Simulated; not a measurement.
# The cost of calculations on B2H6

B2H6 has 8 atoms, and is taken here with a charge of +1 and with spin multiplicity 2. A run at the full CI/STO-3G level (16 basis functions) took 78 s, on 1 thread of an Arm Neoverse V2.

Neighbour distances: B–B 1.81 Å, B–H 1.17 to 1.31 Å. Single points, computed with an electronic-structure code. Settings: STO-3G (16 functions); unrestricted. Each run used 1 thread of an Arm Neoverse V2.

| Method | Energy (hartree) | Correlation energy (hartree) | Wall time | Notes |
| --- | --- | --- | --- | --- |
| PBE | −52.11742 | – | 1.8 s |  |
| SVWN5 | −51.58708 | – | 0.90 s |  |
| r²SCAN | −52.17185 | – | 3.6 s |  |
| HF | −51.73153 | – | 0.12 s |  |
| HSE06 | −52.12235 | – | 2.3 s |  |
| PBE0 | −52.12704 | – | 1.7 s |  |
| ωB97M-V | −52.15729 | – | 22 s |  |
| B2PLYP | −52.07898 | – | 2.0 s | 2 frozen orbitals |
| MP2 | −51.82301 | −0.09148 | 0.12 s | 2 frozen orbitals |
| RPA@PBE | −51.96258 | −0.24196 | 2.0 s | 2 frozen orbitals |
| CCSD(T) | −51.86726 | −0.13573 | 0.22 s | 2 frozen orbitals |
| CCSDT | −51.86882 | −0.13729 | 0.82 s | 2 frozen orbitals |
| CCSDT(Q) | −51.86899 | −0.13746 | 1.0 s | 2 frozen orbitals |
| CCSDTQ | −51.86894 | −0.13741 | 26 s | 2 frozen orbitals |
| full CI | −51.86894 | – | 78 s | 2 frozen orbitals |

No ratio to PBE is drawn for the higher levels, because of different settings or searches for a lower state. CCSDTQ lies 1.68 millihartree below CCSD(T). The T1 diagnostic reaches 0.094, so coupled cluster is less dependable here than usual.

The full CI run was launched with `dft run run.yaml --threads 1 --pin off --max-ram 2610MiB --events-out events.jsonl --progress --plain --runs-dir runs`.

Each time is the wall time of a single run on a host shared with other jobs, which makes it rough. The program was a development build of December 2026, and later builds may differ in speed. Unless noted, its times include a search for a lower state from other starts. Results belong to these settings; their convergence is not shown here.
